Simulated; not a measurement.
CFS2: results and run times by method

CFS2 (SMILES FC1=[S+]S1) has 4 atoms, and is taken here with a charge of +1 and with spin multiplicity 1. A run at the CCSD(T)/def2-TZVPP level (146 basis functions) needed 7.5 s, on 1 thread of an Intel Xeon 6975P-C (Granite Rapids).

Neighbour distances: S–S 2.28 Å, C–S 1.66 Å, C–F 1.25 Å. Single points, run with an electronic-structure code. Each one ran with 1 thread of an Intel Xeon 6975P-C (Granite Rapids).

Method   Basis                       Energy (hartree)  Correlation energy (hartree)  HOMO–LUMO gap (eV)  Wall time  Notes
PBE0     def2-TZVPD (169 functions)  −933.62127        –                             3.67                3.6 s      also forces
CCSD(T)  def2-TZVPP (146 functions)  −932.85865        −0.78914                      –                   7.5 s      12 frozen orbitals

No cost ratio is given, since the runs differ in settings.

Another geometry was used too. Neighbour distances: S–S 2.24 Å, C–S 1.67 Å, C–F 1.27 Å. Single point, computed with an electronic-structure code. Settings: def2-SVP (64 functions); no search from other starts. r²SCAN-D4 took 0.66 s on 1 thread of an Intel Xeon 6975P-C (Granite Rapids). Result: energy −933.47042 hartree.

The CCSD(T)/def2-TZVPP run was launched with:
    dft run input.yaml --threads 1 --pin off --max-ram 2610MiB --events-out events.jsonl --progress --plain --runs-dir runs

Times are wall-clock times, each measured once on a host shared with other jobs, which makes it rough. The program was a development build of December 2026, and later builds may differ in speed. Unless noted, its times include a search for a lower state from other starts. The results hold for the settings shown, and need not be converged.
